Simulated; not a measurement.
# What PBE and HSE06 cost for InAl15N15

The system is a supercell of composition InAl15N15 with a charge of +3 per cell. A run at the HSE06 level (31 atoms, 1×1×1 shifted k mesh) needed 19 s, on one NVIDIA H100 GPU and 2 threads of an AMD EPYC 7R13 (Zen 3). Every run below took under a minute.

Cell: 31 atoms, edges of 6.260, 6.260 and 10.035 Å, angles of 90°, 90° and 120°, 10.98 Å³ per atom. Single points with forces, run with an electronic-structure code. Settings: no spin polarisation. Each run used one NVIDIA H100 GPU and 2 threads of an AMD EPYC 7R13 (Zen 3).

| Method | Basis | k mesh | Gap (eV) | Largest force (eV/Å) | Wall time |
| --- | --- | --- | --- | --- | --- |
| LDA | PAW (an earlier set), 420 eV | 1×1×1 shifted | 2.84 | 0.292 | 5.4 s |
| PBE | PAW (an earlier set), 420 eV | 2×2×2 shifted | 1.76 | 0.753 | 7.9 s |
| r²SCAN | PAW (an earlier set), 500 eV | 1×1×1 shifted | 3.28 | 0.261 | 9.0 s |
| HSE06 | PAW (an earlier set), 420 eV | 1×1×1 shifted | 4.06 | 0.307 | 19 s |

No ratio to PBE is drawn for r²SCAN or HSE06, since the runs differ in settings. From LDA to HSE06 the gap goes from 2.84 to 4.06 eV. At one k point in this cell, the results of HSE06 may be off.

Times are wall-clock times, each measured once on a host shared with other jobs, which makes it rough. Other jobs may have used the GPU too. The program was a development build of December 2026, and later builds may differ in speed. Gaps lie between the cell's highest filled and lowest empty level on the k mesh. The 1×1×1 mesh is coarse, and a denser one would cost more. Results belong to these settings; their convergence is not shown here.
